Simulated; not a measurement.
How long does CCSD(T) take for BBr2F?

BBr2F has 4 atoms, and is taken here as neutral and with spin multiplicity 3, which need not be its ground state. A run at the CCSD(T)/def2-SVP level (92 basis functions) needed 14 s, on 2 threads of an Arm Neoverse V1. Every run below took under a minute.

Neighbour distances: Br–Br 2.84 Å, B–Br 2.11 Å, B–F 1.32 Å. Single points, run with an electronic-structure code. Settings: unrestricted. Hardware for each run: 2 threads of an Arm Neoverse V1.

Method   Basis                       Energy (hartree)  Correlation energy (hartree)  Wall time  Notes
MP2      def2-TZVPP (158 functions)  −5269.87111       −0.87472                      9.9 s      20 frozen orbitals
CCSD(T)  def2-SVP (92 functions)     −5268.94784       −0.73684                      14 s       20 frozen orbitals

No ratio is drawn from the two times, since the runs differ in settings.

The CCSD(T)/def2-SVP run was launched with:
    dft run input.yaml --threads 2 --pin off --max-ram 5220MiB --events-out events.jsonl --progress --plain --runs-dir runs

Each time is the wall time of a single run on a shared host, where other jobs can slow it. The program was a development build of December 2026, and later builds may differ in speed. Unless noted, its times include a search for a lower state from other starts. Results belong to these settings; their convergence is not shown here.
